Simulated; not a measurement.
# C4H6F2O at 2 levels of theory: results, times and hardware

C4H6F2O (SMILES CC(F)C1OC1F) has 13 atoms, and is taken here as neutral and with spin multiplicity 1. A run at the r²SCAN-D4/def2-SVP level (128 basis functions) needed 2.9 s, on 2 threads of an Intel Xeon at 2.7 GHz. Every run below took under ten seconds.

Neighbour distances: C–F 1.35 to 1.38 Å, C–O 1.37 to 1.41 Å, C–C 1.46 to 1.52 Å, C–H 1.09 to 1.10 Å. Single points, run with an electronic-structure code. Hardware for each run: 2 threads of an Intel Xeon at 2.7 GHz.
- r²SCAN-D4 (def2-SVP, 128 functions; no search from other starts): 2.9 s; energy −430.35993 hartree
- HF (STO-3G, 41 functions): 0.32 s; energy −422.99514 hartree

No cost ratio is given, since the runs differ in settings.

The r²SCAN-D4/def2-SVP run was launched with `dft run input.yaml --threads 2 --pin off --max-ram 4350MiB --events-out events.jsonl --progress --plain --runs-dir runs`.

Each time is the wall time of a single run on a shared host, where other jobs can slow it. The times of the program are those of a development build of December 2026. Unless noted, its times include a search for a lower state from other starts. The results hold for the settings shown, and need not be converged.
